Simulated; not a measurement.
The Pu³⁸⁺ ion; electrons: [Kr] 4d10 4f10 (high spin). Level of theory: non-relativistic Kohn-Sham, LB94 model potential, spin-polarised, spherical densities, point nucleus. Computed with the in-house radial solver.

```
Z 94
configuration [Kr] 4d10 4f10
relativity non-relativistic
functional lda,pw
spin polarised
nucleus point
```

Wanted: the radial spin density.

The curve integrates to 4 unpaired electrons, held by 4f (+4). Its largest value, 14.8 electrons/bohr, lies near r = 0.26 bohr. Regions of the opposite sign are negligible. At the nucleus the spin density is −1.48 bohr⁻³.

[The picture that belongs here is missing.]

Cost: the run behind this took 0.33 s of wall time on one thread (processor not recorded).
